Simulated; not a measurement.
# What HF and r²SCAN cost for CH4NSn

CH4NSn has 7 atoms, and is taken here with a charge of +1 and with spin multiplicity 1. A run at the r²SCAN-D4/def2-SVP level (74 basis functions) finished in 2.1 s, on 1 thread of an Intel Xeon at 2.5 GHz (Skylake/Cascade Lake). Every run below took under ten seconds.

Neighbour distances include: Sn–N 2.27 Å, Sn–C 2.28 Å, C–N 1.29 Å, N–H 1.02 Å. No bond of normal length joins CH2NSn, H and H, which come within 0.86 Å. Single points, run with an electronic-structure code. Hardware for each run: 1 thread of an Intel Xeon at 2.5 GHz (Skylake/Cascade Lake).
- r²SCAN-D4 (def2-SVP, 74 functions; no search from other starts; core potential): 2.1 s; energy −309.17370 hartree
- HF (STO-3G, 41 functions): 1.3 s; energy −6056.47909 hartree

No cost ratio is given, since the runs differ in settings.

The r²SCAN-D4/def2-SVP run was launched with `dft run input.yaml --threads 1 --pin off --max-ram 2610MiB --events-out events.jsonl --progress --plain --runs-dir runs`.

Times are wall-clock times, each measured once on a host shared with other jobs, which makes it rough. The program was a development build of December 2026, and later builds may differ in speed. Unless noted, its times include a search for a lower state from other starts. The results hold for the settings shown, and need not be converged.
